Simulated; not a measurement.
# How long does r²SCAN take for CrTlSe2?

The system is a crystal of composition CrTlSe2. A run at the r²SCAN level (4 atoms, 6×6×6 k mesh) needed 78 s, on 1 thread of an Arm Neoverse V1. Every run below took under five minutes.

Cell: 4 atoms, space group R-3m, edges of 9.453 Å, angles of 21.9°, 25.72 Å³ per atom. Single points with forces and stress, run with an electronic-structure code.

| Method | Basis | k mesh | Gap (eV) | Pressure (GPa) | Largest force (eV/Å) | Net moment (μB) | Wall time | Hardware | Notes |
| --- | --- | --- | --- | --- | --- | --- | --- | --- | --- |
| PBE | PAW, 420 eV | 12×12×12 | none | −4.1 | 0.297 | – | 28 s | 1 thread, Arm Neoverse V2 | no spin polarisation |
| PBEsol | PAW, 420 eV | 12×12×12 | none | −7.2 | 0.518 | – | 35 s | 1 thread, Arm Neoverse V2 | no spin polarisation |
| r²SCAN | PAW, 500 eV | 6×6×6 | none | −0.3 | 0.077 | 2.94 | 78 s | 1 thread, Arm Neoverse V1 | spin-polarised; also populations |

No ratio to PBE is drawn for r²SCAN, since the runs differ in hardware and settings.

The r²SCAN run was launched with `dft run input.yaml --threads 1 --pin off --max-ram 2560MiB --backend cpu --events-out ev --progress --plain --runs-dir out`.

Times are wall-clock times, each measured once on a shared host, where other jobs can slow it. The program was a development build of December 2026, and later builds may differ in speed. Some runs may not have reached the lowest state. The results hold for the settings shown, and need not be converged.
